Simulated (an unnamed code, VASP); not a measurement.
# How long does HSE06 take for PdTe2?

The system is a crystal of composition PdTe2. A run at the HSE06 level (3 atoms, 4×4×4 k mesh) needed 50 min in VASP, with 1 MPI rank on an Intel Xeon Platinum 8375C (Ice Lake).

Cell: 3 atoms, space group R3m, edges of 6.355 Å, angles of 35.8°, 26.13 Å³ per atom. Single points with forces and stress, computed with VASP 6.6.1. Settings: no spin polarisation.

| Method | Basis | k mesh | Gap (eV) | Pressure (GPa) | Largest force (eV/Å) | Wall time | Hardware |
| --- | --- | --- | --- | --- | --- | --- | --- |
| r²SCAN | PAW (Pd, Te), 520 eV | 8×8×8 | none | 1.2 | 0.001 | 5.0 min | 1 MPI rank, Intel Xeon 6975P-C (Granite Rapids) |
| HSE06 | PAW (Pd, Te), 400 eV | 4×4×4 | none | −0.9 | 0.446 | 50 min | 1 MPI rank, Intel Xeon Platinum 8375C (Ice Lake) |

No ratio is drawn from the two times, since the runs differ in hardware and settings. The times of r²SCAN and HSE06 include a first step with PBE, which took 54 s and 28 s. A busy host probably lengthened the run of r²SCAN.

The cell is the same as above. Single points with forces and stress, computed with the unnamed code. Settings: plane waves to 420 eV with PAW; no spin polarisation. Each one ran with 4 threads of an Arm Neoverse N1.

| Method | k mesh | Gap (eV) | Pressure (GPa) | Largest force (eV/Å) |
| --- | --- | --- | --- | --- |
| PBE | 6×6×6 | none | 2.4 | 0.227 |
| HSE06 | 4×4×4 | none | −0.6 | 0.366 |

Each step of the HSE06 (VASP) run was launched with `mpirun -np 1 vasp_std > vasp.out`.

Each time is the wall time of a single run on a host shared with other jobs, which makes it rough. The 4×4×4 mesh is coarse, and a denser one would cost more. Results belong to these settings; their convergence is not shown here.
